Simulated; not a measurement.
# C2H8GeO: results and run times by method

C2H8GeO (SMILES OC[CH2][GeH3]) has 12 atoms, and is taken here as neutral and with spin multiplicity 1. A run at the CCSD(T)/def2-TZVPP level (253 basis functions) took 4.1 min, on 4 threads of an Arm Neoverse V1.

Neighbour distances include: Ge–C 1.96 Å, C–O 1.42 Å, C–C 1.51 Å, Ge–H 1.54 Å. Single points, run with an electronic-structure code. Each one ran with 4 threads of an Arm Neoverse V1.

| Method | Basis | Energy (hartree) | Correlation energy (hartree) | HOMO–LUMO gap (eV) | Dipole (D) | Wall time | Notes |
| --- | --- | --- | --- | --- | --- | --- | --- |
| PBE-D4 | def2-TZVPP (253 functions) | −2232.79099 | – | 6.21 | 1.21 | 2.8 s | also forces |
| r²SCAN-D4 | def2-TZVPP (253 functions) | −2233.20304 | – | 7.13 | 1.23 | 6.0 s | also forces |
| B3LYP-D4 | def2-TZVPP (253 functions) | −2233.36757 | – | 8.15 | 1.25 | 5.0 s | also forces |
| PBE0-D4 | def2-TZVPP (253 functions) | −2232.86316 | – | 8.70 | – | 3.3 s |  |
| ωB97X-V | def2-TZVPP (253 functions) | −2233.06363 | – | 13.11 | – | 8.0 s |  |
| B2PLYP | def2-TZVPP (253 functions) | −2232.80139 | – | – | – | 7.0 s | 12 frozen orbitals |
| MP2 | def2-QZVPP (500 functions) | −2231.88609 | −1.16654 | – | – | 30 s | 12 frozen orbitals |
| CCSD(T) | def2-TZVPP (253 functions) | −2231.59990 | −0.93001 | – | – | 4.1 min | 12 frozen orbitals |

On like hardware and at like settings, r²SCAN-D4/def2-TZVPP took about 2.1 times as long as PBE-D4/def2-TZVPP, and B3LYP-D4/def2-TZVPP about 1.8 times. No ratio to PBE-D4/def2-TZVPP is drawn for the other higher levels, since the runs differ in settings.

The CCSD(T)/def2-TZVPP run was launched with `dft run in.yaml --threads 4 --pin off --events-out ev --progress --plain --max-ram 10444MiB`.

Times are wall-clock times, each measured once on a host shared with other jobs, which makes it rough. The program was a development build of December 2026, and later builds may differ in speed. Unless noted, its times include a search for a lower state from other starts. The results hold for the settings shown, and need not be converged.
